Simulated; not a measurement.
# What PBE and MP2 cost for Ga3Sb2

Ga3Sb2 has 5 atoms, and is taken here with a charge of +1 and with spin multiplicity 3, which need not be its ground state. A run at the MP2/def2-TZVP level (244 basis functions) took 34 s, on 4 threads of an Arm Neoverse V1, building on an earlier run.

Neighbour distances: Sb–Sb 2.92 Å, Ga–Sb 2.74 to 2.98 Å. Single points, computed with an electronic-structure code. Settings: def2-TZVP (244 functions); unrestricted; no search from other starts; core potential; started from an earlier run. Hardware for each run: 4 threads of an Arm Neoverse V1.

| Method | Energy (hartree) | Correlation energy (hartree) | Wall time | Notes |
| --- | --- | --- | --- | --- |
| LDA | −6245.15653 | – | 4.8 s |  |
| PBE-D4 | −6254.08862 | – | 10 s |  |
| r²SCAN-D4 | −6255.08810 | – | 27 s |  |
| HF | −6248.13874 | – | 29 s |  |
| PBE0-D4 | −6254.20459 | – | 24 s |  |
| MP2 | −6249.42132 | −1.28259 | 34 s | 35 frozen orbitals |

No ratio to PBE-D4 is drawn for r²SCAN-D4, PBE0-D4 or MP2, because of a start from an earlier run. ⟨S²⟩ of the unrestricted determinant reaches 2.19, against 2.00 for a pure spin state.

The MP2 run was launched with `dft run in.yaml --threads 4 --pin off --events-out ev --progress --plain --max-ram 4787MiB`.

Times are wall-clock times, each measured once on a shared host, where other jobs can slow it. The program was a development build of December 2026, and later builds may differ in speed. Results belong to these settings; their convergence is not shown here.
